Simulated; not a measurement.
Timings for C3H6SeSi: r²SCAN, CCSD(T) and more

C3H6SeSi (SMILES C=C1C[SiH2][Se]1) has 11 atoms, and is taken here as neutral and with spin multiplicity 1. A run at the CCSD(T)/def2-SVP level (122 basis functions) finished in 31 s, on 2 threads of an Intel Xeon at 2.7 GHz. Every run below took under a minute.

Neighbour distances include: Si–Se 2.30 Å, C–Se 1.95 Å, Si–C 1.90 Å, C–C 1.34 to 1.52 Å. Single points, computed with an electronic-structure code. Hardware for each run: 2 threads of an Intel Xeon at 2.7 GHz.

Method   Basis                       Energy (hartree)  Correlation energy (hartree)  HOMO–LUMO gap (eV)  Dipole (D)  Wall time  Notes
PBE0     def2-SVPD (173 functions)   −2807.95316       –                             5.67                1.72        13 s       also forces
MP2      def2-TZVPP (267 functions)  −2806.79364       −0.88233                      –                   –           21 s       17 frozen orbitals
CCSD(T)  def2-SVP (122 functions)    −2806.18760       −0.80623                      –                   –           31 s       17 frozen orbitals

No ratio to PBE0/def2-SVPD is drawn for MP2/def2-TZVPP or CCSD(T)/def2-SVP, since the runs differ in settings.

Another geometry was used too. Neighbour distances include: Si–Se 2.30 Å, C–Se 1.94 Å, Si–C 1.91 Å, C–C 1.32 to 1.51 Å. Single point, computed with an electronic-structure code. Settings: def2-SVP (122 functions); no search from other starts. r²SCAN-D4 took 2.7 s on 2 threads of an Intel Xeon at 2.7 GHz. Result: energy −2808.38624 hartree.

The CCSD(T)/def2-SVP run was launched with:
    dft run input.yaml --threads 2 --pin off --max-ram 4350MiB --events-out events.jsonl --progress --plain --runs-dir runs

Times are wall-clock times, each measured once on a shared host, where other jobs can slow it. The program was a development build of December 2026, and later builds may differ in speed. Unless noted, its times include a search for a lower state from other starts. The results hold for the settings shown, and need not be converged.
